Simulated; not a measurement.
# Timings for CH2P: HF and r²SCAN

CH2P (SMILES [C]=[PH2+]) has 4 atoms, and is taken here with a charge of +1 and with spin multiplicity 3, which need not be its ground state. A run at the r²SCAN-D4/def2-SVP level (42 basis functions) needed 2.5 s, on 1 thread of an Intel Xeon at 2.5 GHz (Skylake/Cascade Lake).

Neighbour distances: C–P 1.70 Å, P–H 1.41 Å. Single points, computed with an electronic-structure code. Settings: unrestricted. Each one ran with 1 thread of an Intel Xeon at 2.5 GHz (Skylake/Cascade Lake).

| Method | Basis | Energy (hartree) | Wall time | Notes |
| --- | --- | --- | --- | --- |
| r²SCAN-D4 | def2-SVP (42 functions) | −379.92842 | 2.5 s | no search from other starts |
| HF | STO-3G (16 functions) | −375.08919 | 0.94 s |  |

No ratio is drawn from the two times, since the runs differ in settings. ⟨S²⟩ of the unrestricted determinant reaches 2.72, against 2.00 for a pure spin state.

The r²SCAN-D4/def2-SVP run was launched with `dft run input.yaml --threads 1 --pin off --max-ram 2610MiB --events-out events.jsonl --progress --plain --runs-dir runs`.

Times are wall-clock times, each measured once on a shared host, where other jobs can slow it. The program was a development build of December 2026, and later builds may differ in speed. Unless noted, its times include a search for a lower state from other starts. Results belong to these settings; their convergence is not shown here.
